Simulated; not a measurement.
# What MP2 and CCSD(T) cost for CH4InO

CH4InO (SMILES [CH2]1[O][InH2-]1) has 7 atoms, and is taken here with a charge of −1 and with spin multiplicity 1. A run at the CCSD(T)/def2-SVPD level (107 basis functions) finished in 11 s, on 2 threads of an Arm Neoverse V2. Every run below took under a minute.

Neighbour distances include: In–O 2.52 Å, In–C 2.29 Å, C–O 1.31 Å, In–H 1.80 Å. Single points, run with an electronic-structure code. Settings: core potential. Each run used 2 threads of an Arm Neoverse V2.
- MP2 (def2-TZVPPD, 201 functions; 6 frozen orbitals): 3.9 s; energy −304.99256 hartree, correlation energy −0.75063 hartree
- CCSD(T) (def2-SVPD, 107 functions; 6 frozen orbitals): 11 s; energy −304.63616 hartree, correlation energy −0.53081 hartree

No ratio is drawn from the two times, since the runs differ in settings.

The CCSD(T)/def2-SVPD run was launched with `dft run input.yaml --threads 2 --pin off --max-ram 4350MiB --events-out events.jsonl --progress --plain --runs-dir runs`.

Each time is the wall time of a single run on a host shared with other jobs, which makes it rough. The times of the program are those of a development build of December 2026. Unless noted, its times include a search for a lower state from other starts. The results hold for the settings shown, and need not be converged.
